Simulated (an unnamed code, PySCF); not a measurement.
C3H4O2 at 3 levels of theory: results, times and hardware

C3H4O2 has 9 atoms, and is taken here with a charge of −1 and with spin multiplicity 2. A run at the PBE-QIDH/ANO-RCC-VTZP level (206 basis functions) needed 20 s in the unnamed code, on 4 threads of an AMD EPYC 9R45 (Zen 5).

Neighbour distances: C–O 1.20 to 1.35 Å, C–C 1.33 to 1.47 Å, O–H 0.97 Å, C–H 1.08 Å. Single points with forces, run with the unnamed code. Settings: unrestricted. Hardware for each run: 4 threads of an AMD EPYC 9R45 (Zen 5).

Method     Basis                         Energy (hartree)  Wall time  Notes
revPBE-D4  def2-mTZVPP (125 functions)   −267.18825        0.60 s
PBE-QIDH   ANO-RCC-VTZP (206 functions)  −267.07324        20 s       5 frozen orbitals

No ratio is drawn from the two times, since the runs differ in settings.

Another geometry was used too. Neighbour distances: C–O 1.21 to 1.34 Å, C–C 1.34 to 1.48 Å, O–H 0.97 Å, C–H 1.09 Å. Single point, computed with PySCF 2.14.0 (with in-house routines). Settings: ma-def2-TZVP (199 functions); unrestricted; density fitting; ωB97X-D3(BJ). Result: energy −267.33835 hartree.

The highest filled level lies above zero in at least one run, where the extra charge is then held only by the finite basis.

The PBE-QIDH/ANO-RCC-VTZP run was launched with:
    dft run in.yaml --threads 4 --pin off --events-out ev --progress --plain --max-ram 10444MiB

Each time is the wall time of a single run on a shared host, where other jobs can slow it. The times of the unnamed code are those of a development build of December 2026. Unless noted, its times include a search for a lower state from other starts. The results hold for the settings shown, and need not be converged.
